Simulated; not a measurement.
# How long does CCSD(T) take for CH6NSi?

CH6NSi has 9 atoms, and is taken here with a charge of −1 and with spin multiplicity 1. A run at the CCSD(T)/def2-TZVPPD level (224 basis functions) needed 1.7 min, on 2 threads of an Arm Neoverse V2. Every run below took under five minutes.

Neighbour distances include: Si–C 1.86 Å, C–N 1.53 Å, Si–H 1.53 to 1.54 Å, N–H 1.02 to 1.04 Å. Single points, run with an electronic-structure code. Settings: def2-TZVPPD (224 functions). Each run used 2 threads of an Arm Neoverse V2.
- PBE-D4: 3.5 s; energy −385.62369 hartree
- r²SCAN-D4: 6.5 s; energy −385.80084 hartree
- B3LYP-D4: 4.3 s; energy −385.92755 hartree
- PBE0-D4: 4.3 s; energy −385.65305 hartree, HOMO–LUMO gap 2.48 eV
- ωB97M-V: 15 s; energy −385.80739 hartree
- CCSD(T) (7 frozen orbitals): 1.7 min; energy −385.24036 hartree, correlation energy −0.61639 hartree

At the same numerical settings on the same kind of machine, r²SCAN-D4 took about 1.9 times as long as PBE-D4, ωB97M-V about 4.3 times and CCSD(T) about 29 times. The highest filled level lies above zero in at least one run, where the extra charge is then held only by the finite basis.

The CCSD(T) run was launched with `dft run in.yaml --threads 2 --pin off --events-out ev --progress --plain --max-ram 4352MiB`.

Each time is the wall time of a single run on a host shared with other jobs, which makes it rough. The times of the program are those of a development build of December 2026. Unless noted, its times include a search for a lower state from other starts. The results hold for the settings shown, and need not be converged.
